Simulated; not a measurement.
# The cost of calculations on C2H5BrLiSi

C2H5BrLiSi (SMILES Br.[CH2]1[LiH]2[Si][CH]12) has 10 atoms, and is taken here as neutral and with spin multiplicity 2. A run at the r²SCAN-D4/def2-SVP level (112 basis functions) took 14 s, on 2 threads of an Intel Xeon at 2.5 GHz (Skylake/Cascade Lake). Every run below took under a minute.

Neighbour distances include: Si–C 1.85 Å, Li–Si 2.58 Å, C–C 1.35 Å, Li–C 2.28 to 2.36 Å. No bond of normal length joins C2H4LiSi and HBr, which come within 1.96 Å. Single points, computed with an electronic-structure code. Settings: unrestricted. Each run used 2 threads of an Intel Xeon at 2.5 GHz (Skylake/Cascade Lake).

| Method | Basis | Energy (hartree) | Wall time | Notes |
| --- | --- | --- | --- | --- |
| r²SCAN-D4 | def2-SVP (112 functions) | −2949.68422 | 14 s | no search from other starts |
| HF | STO-3G (47 functions) | −2915.19168 | 4.8 s |  |

No cost ratio is given, since the runs differ in settings. ⟨S²⟩ of the unrestricted determinant reaches 0.95, against 0.75 for a pure spin state.

The r²SCAN-D4/def2-SVP run was launched with `dft run input.yaml --threads 2 --pin off --max-ram 4350MiB --events-out events.jsonl --progress --plain --runs-dir runs`.

Each time is the wall time of a single run on a host shared with other jobs, which makes it rough. The times of the program are those of a development build of December 2026. Unless noted, its times include a search for a lower state from other starts. The results hold for the settings shown, and need not be converged.
